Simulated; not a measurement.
What PBE and HSE06 cost for Al47SbO72

The system is a supercell of composition Al47SbO72 with a charge of +1 per cell. A run at the HSE06 level (120 atoms, 1×1×1 shifted k mesh) took 81 s, on one NVIDIA GB300 GPU and 8 threads of an Arm Neoverse V2. Every run below took under five minutes.

Cell: 120 atoms, edges of 9.548, 9.548 and 13.014 Å, angles of 90°, 90° and 120°, 8.56 Å³ per atom. Single points with forces, populations and analysis of states, run with an electronic-structure code. Settings: a 1×1×1 shifted k mesh; spin-polarised; symmetry off.

Method  Basis        Gap (eV)  Largest force (eV/Å)  Net moment (μB)  Wall time  Hardware
LDA     PAW, 420 eV  0.37      0.126                 1.00             8.7 s      1 × NVIDIA H100 + 4 threads, AMD EPYC 7R13 (Zen 3)
PBE     PAW, 420 eV  0.51      0.113                 1.00             9.9 s      1 × NVIDIA H100 + 4 threads, AMD EPYC 7R13 (Zen 3)
r²SCAN  PAW, 500 eV  0.93      0.169                 1.00             15 s       1 × NVIDIA H100 + 4 threads, AMD EPYC 7R13 (Zen 3)
HSE06   PAW, 420 eV  1.75      0.312                 1.00             81 s       1 × NVIDIA GB300 + 8 threads, Arm Neoverse V2
PBE0    PAW, 420 eV  2.50      0.301                 1.00             1.7 min    1 × NVIDIA H100 + 4 threads, AMD EPYC 7R13 (Zen 3)

No ratio to PBE is drawn for r²SCAN, HSE06 or PBE0, because of different hardware or settings or searches for a lower state. The gap is 1.24 eV wider with HSE06 than with PBE.

The HSE06 run was launched with:
    dft run in.yaml --threads 8 --pin off --max-ram 118750MiB --runs-dir r --events-out ev --progress --plain --backend cuda --devices 0,

Each time is the wall time of a single run on a shared host, where other jobs can slow it. Other jobs may have used the GPU too. The program was a development build of December 2026, and later builds may differ in speed. With spin, its times can include a search for a lower state. Gaps lie between the cell's highest filled and lowest empty level on the k mesh. The 1×1×1 mesh is coarse, and a denser one would cost more. The results hold for the settings shown, and need not be converged.
